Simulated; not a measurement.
# C2H3AlO2: results and run times by method

C2H3AlO2 (SMILES C=[C]1[O][Al]1[OH]) has 8 atoms, and is taken here as neutral and with spin multiplicity 1. A run at the CCSD(T)/def2-TZVPP level (208 basis functions) took 99 s, on 2 threads of an Arm Neoverse V1. Every run below took under five minutes.

Neighbour distances include: Al–O 1.67 to 1.71 Å, Al–C 1.84 Å, C–O 1.43 Å, C–C 1.32 Å. Single points, run with an electronic-structure code. Each one ran with 2 threads of an Arm Neoverse V1.

| Method | Basis | Energy (hartree) | Correlation energy (hartree) | HOMO–LUMO gap (eV) | Dipole (D) | Wall time | Notes |
| --- | --- | --- | --- | --- | --- | --- | --- |
| LDA | def2-TZVPP (208 functions) | −468.18057 | – | 3.00 | – | 1.5 s |  |
| BLYP-D4 | def2-TZVPP (208 functions) | −470.98448 | – | 2.87 | – | 2.7 s |  |
| B97M-V | def2-TZVPP (208 functions) | −470.91052 | – | 3.33 | – | 12 s |  |
| r²SCAN-D4 | def2-TZVPP (208 functions) | −470.87098 | – | 3.57 | 3.82 | 6.5 s | also forces |
| HSE06-D4 | def2-TZVPP (208 functions) | −470.62847 | – | 4.19 | – | 3.6 s |  |
| PBE0-D4 | def2-TZVPP (208 functions) | −470.64547 | – | 4.96 | – | 3.4 s |  |
| r²SCANh-D4 | def2-TZVPP (208 functions) | −470.85339 | – | 4.27 | – | 6.5 s |  |
| B2PLYP | def2-TZVPP (208 functions) | −470.73677 | – | – | – | 6.5 s | 9 frozen orbitals |
| MP2 | def2-QZVPP (388 functions) | −470.18114 | −0.92670 | – | – | 22 s | 9 frozen orbitals |
| RPA@PBE | def2-TZVPP (208 functions) | −470.51856 | −1.34119 | – | – | 8.5 s | 9 frozen orbitals |
| CCSD(T) | def2-TZVPP (208 functions) | −470.15004 | −0.91349 | – | – | 99 s | 9 frozen orbitals |

With matching settings and hardware, B2PLYP/def2-TZVPP took about 4.3 times as long as LDA/def2-TZVPP, RPA@PBE/def2-TZVPP about 5.7 times and CCSD(T)/def2-TZVPP about 66 times. No ratio to LDA/def2-TZVPP is drawn for r²SCAN-D4/def2-TZVPP or MP2/def2-QZVPP, since the runs differ in settings.

The CCSD(T)/def2-TZVPP run was launched with `dft run in.yaml --threads 2 --pin off --events-out ev --progress --plain --max-ram 4352MiB`.

Times are wall-clock times, each measured once on a host shared with other jobs, which makes it rough. The program was a development build of December 2026, and later builds may differ in speed. Unless noted, its times include a search for a lower state from other starts. The results hold for the settings shown, and need not be converged.
